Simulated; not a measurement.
# AlSiH3OBrF: results and run times by method

AlSiH3OBrF has 8 atoms, and is taken here as neutral and with spin multiplicity 1. A run at the r²SCAN-D4/def2-SVP level (111 basis functions) finished in 1.1 s, on 2 threads of an Intel Xeon 6975P-C (Granite Rapids).

Neighbour distances include: Al–Si 2.38 Å, Al–F 1.70 Å, Al–O 1.66 Å, Br–H 1.40 Å. No bond of normal length joins AlSiH2OF and HBr, which come within 2.13 Å. Single points, computed with an electronic-structure code. Each one ran with 2 threads of an Intel Xeon 6975P-C (Granite Rapids).
- r²SCAN-D4 (def2-SVP, 111 functions; no search from other starts): 1.1 s; energy −3282.24290 hartree, HOMO–LUMO gap 1.44 eV
- HF (STO-3G, 49 functions): 0.18 s; energy −3242.84890 hartree

No ratio is drawn from the two times, since the runs differ in settings.

The r²SCAN-D4/def2-SVP run was launched with `dft run input.yaml --threads 2 --pin off --max-ram 4350MiB --events-out events.jsonl --progress --plain --runs-dir runs`.

Times are wall-clock times, each measured once on a host shared with other jobs, which makes it rough. The program was a development build of December 2026, and later builds may differ in speed. Unless noted, its times include a search for a lower state from other starts. Results belong to these settings; their convergence is not shown here.
